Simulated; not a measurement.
# Timings for AlGeH2BrF2: HF and r²SCAN

AlGeH2BrF2 has 7 atoms, and is taken here as neutral and with spin multiplicity 1. A run at the r²SCAN-D4/def2-SVP level (120 basis functions) finished in 2.4 s, on 2 threads of an Intel Xeon Platinum 8259CL (Cascade Lake).

Neighbour distances include: Al–Br 2.28 Å, Al–Ge 2.87 Å, Ge–F 1.78 Å, Al–F 1.74 Å. Single points, run with an electronic-structure code. Hardware for each run: 2 threads of an Intel Xeon Platinum 8259CL (Cascade Lake).
- r²SCAN-D4 (def2-SVP, 120 functions; no search from other starts): 2.4 s; energy −5093.70234 hartree, HOMO–LUMO gap 3.78 eV
- HF (STO-3G, 57 functions): 0.56 s; energy −5032.73114 hartree

No ratio is drawn from the two times, since the runs differ in settings.

The r²SCAN-D4/def2-SVP run was launched with `dft run input.yaml --threads 2 --pin off --max-ram 4350MiB --events-out events.jsonl --progress --plain --runs-dir runs`.

Times are wall-clock times, each measured once on a shared host, where other jobs can slow it. The times of the program are those of a development build of December 2026. Unless noted, its times include a search for a lower state from other starts. The results hold for the settings shown, and need not be converged.
